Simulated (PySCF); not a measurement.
# What ωB97X-D and PBE0 cost for C9H12O2

C9H12O2 (SMILES CCCC1(C#CC(=O)O)CC1) has 23 atoms, and is taken here as neutral and with spin multiplicity 1. An NMR calculation at the PBE0/pcSseg-1 level (247 basis functions) needed 53 s in PySCF, on 2 threads of an Intel Xeon Platinum 8488C (Sapphire Rapids). Every run below took under a minute.

Neighbour distances: C–O 1.20 to 1.34 Å, C–C 1.22 to 1.52 Å, O–H 0.97 Å, C–H 1.09 to 1.10 Å. NMR calculations, run with PySCF 2.14.0 (with in-house routines). Settings: pcSseg-1 (247 functions); density fitting. Each one ran with 2 threads of an Intel Xeon Platinum 8488C (Sapphire Rapids).

| Method | Mean C shielding (ppm) | Mean H shielding (ppm) | HOMO–LUMO gap (eV) | Wall time | Notes |
| --- | --- | --- | --- | --- | --- |
| PBE0 | 132.2 | 29.81 | 6.53 | 53 s | also field gradients and fields on a grid |
| ωB97X-D | 132.5 | 29.94 | 10.07 | 40 s |  |

No ratio is drawn from the two times, since the runs differ in settings.

Each time is the wall time of a single run on a host shared with other jobs, which makes it rough. Results belong to these settings; their convergence is not shown here.
